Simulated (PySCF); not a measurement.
# How long does PBE0 take for C11H12?

C11H12 (SMILES C=C1C=CC=C(C2CC2)C=C1) has 23 atoms, and is taken here as neutral and with spin multiplicity 1. An NMR calculation at the PBE0/pcSseg-1 level (247 basis functions) took 22 s in PySCF, on 2 threads of an AMD EPYC 9B45 (Zen 5).

Neighbour distances: C–C 1.35 to 1.51 Å, C–H 1.09 to 1.10 Å. NMR calculations, computed with PySCF 2.14.0 (with in-house routines). Settings: pcSseg-1 (247 functions); density fitting. Each run used 2 threads of an AMD EPYC 9B45 (Zen 5).
- CAM-B3LYP: 26 s; mean C shielding 75.3 ppm, mean H shielding 28.13 ppm, HOMO–LUMO gap 5.75 eV
- PBE0 (also field gradients and a triplet excitation): 22 s; mean C shielding 79.0 ppm, mean H shielding 28.07 ppm, HOMO–LUMO gap 3.57 eV

No cost ratio is given, since the runs differ in settings.

Each time is the wall time of a single run on a shared host, where other jobs can slow it. The results hold for the settings shown, and need not be converged.
